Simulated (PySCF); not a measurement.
# Timings for C4H3O: OPBE, PBE0 and more

C4H3O (SMILES [c-]1ccco1) has 8 atoms, and is taken here with a charge of −1 and with spin multiplicity 1. A run at the PBE0-D3(BJ)/ma-def2-TZVP level (193 basis functions) took 6.7 s in PySCF, on 1 thread of an Arm Neoverse V2. Every run below took under a minute.

Neighbour distances: C–O 1.35 to 1.41 Å, C–C 1.37 to 1.44 Å, C–H 1.09 Å. Single points, computed with PySCF 2.14.0 (with in-house routines). Settings: density fitting.

| Method | Basis | Energy (hartree) | HOMO–LUMO gap (eV) | Wall time | Hardware |
| --- | --- | --- | --- | --- | --- |
| OPBE | ma-def2-TZVP (193 functions) | −229.37126 | 1.81 | 14 s | 1 thread, Arm Neoverse V2 |
| HF | 6-31+G* (96 functions) | −227.98680 | 7.88 | 0.54 s | 1 thread, Arm Neoverse V1 |
| LC-ωPBE | ma-def2-TZVP (193 functions) | −229.31073 | 7.31 | 14 s | 1 thread, Arm Neoverse V2 |
| PBE0-D3(BJ) | ma-def2-TZVP (193 functions) | −229.21270 | 3.66 | 6.7 s | 1 thread, Arm Neoverse V2 |

At the same numerical settings on the same kind of machine, PBE0-D3(BJ)/ma-def2-TZVP took about 0.48 times as long as OPBE/ma-def2-TZVP. A ratio under one can come from fewer iterations or a quieter host. The highest filled level lies above zero in at least one run, where the extra charge is then held only by the finite basis.

Each time is the wall time of a single run on a host shared with other jobs, which makes it rough. The results hold for the settings shown, and need not be converged.
